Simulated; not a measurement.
# The cost of calculations on CdPbF6

The system is a crystal of composition CdPbF6. A relaxation of cell and atoms at the r²SCAN+rVV10 level (8 atoms, 6×6×6 k mesh) took 33 s, on 4 threads of an Arm Neoverse V1. Every run below took under five minutes.

Starting cell: 8 atoms, space group Fm-3m, edges of 6.047 Å, angles of 120°, 120° and 90°, 19.54 Å³ per atom. Relaxation of cell and atoms, run with an electronic-structure code. Settings: plane waves to 500 eV with PAW; a 6×6×6 k mesh; no spin polarisation. r²SCAN+rVV10 took 33 s on 4 threads of an Arm Neoverse V1. Result: relaxed volume 19.35 Å³/atom, gap 2.53 eV.

Starting cell: 8 atoms, space group P1, edges of 5.978, 6.061 and 6.099 Å, angles of 121.1°, 119.5° and 90.2°, 19.32 Å³ per atom. Relaxation of cell and atoms, computed with an electronic-structure code. Settings: plane waves to 420 eV with PAW; a 4×4×4 k mesh; no spin polarisation. PBEsol took 2.0 min on 4 threads of an Arm Neoverse V1. Result: relaxed volume 16.42 Å³/atom, gap 2.34 eV.

The r²SCAN+rVV10 run was launched with `dft run input.yaml --threads 4 --pin off --max-ram 4608MiB --backend cpu --events-out ev --progress --plain --runs-dir out`.

Each time is the wall time of a single run on a shared host, where other jobs can slow it. The program was a development build of December 2026, and later builds may differ in speed. Gaps are read on the k mesh, which can miss the band edges. The results hold for the settings shown, and need not be converged.
